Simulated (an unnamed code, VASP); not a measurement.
# Mg3Al at 2 levels of theory: results, times and hardware

The system is a crystal of composition Mg3Al. A run at the PBE0 level (4 atoms, 6×6×6 k mesh) finished in 24 min in VASP, with 1 MPI rank on an Intel Xeon Platinum 8488C (Sapphire Rapids).

Starting cell: 4 atoms, space group Fm-3m, edges of 4.867 Å, angles of 60°, 20.38 Å³ per atom. Relaxation of cell and atoms, computed with the unnamed code. Settings: plane waves to 500 eV with PAW; a 10×10×10 k mesh; no spin polarisation; r²SCAN. Result: relaxed volume 20.49 Å³/atom, no gap.

Another cell: 4 atoms, space group Fm-3m, edges of 4.911 Å, angles of 60°, 20.94 Å³ per atom. Single point, computed with VASP 6.6.1. Settings: plane waves to 520 eV with PAW (Al, Mg); a 6×6×6 k mesh; no spin polarisation. PBE0 took 24 min with 1 MPI rank on an Intel Xeon Platinum 8488C (Sapphire Rapids). Result: no gap, pressure −1.0 GPa.

The time of PBE0 includes a first step with PBE, which took 16 s. A busy host probably lengthened the run of PBE0.

Each step of the PBE0 run was launched with `mpirun -np 1 vasp_std > vasp.out`.

Each time is the wall time of a single run on a shared host, where other jobs can slow it. Results belong to these settings; their convergence is not shown here.
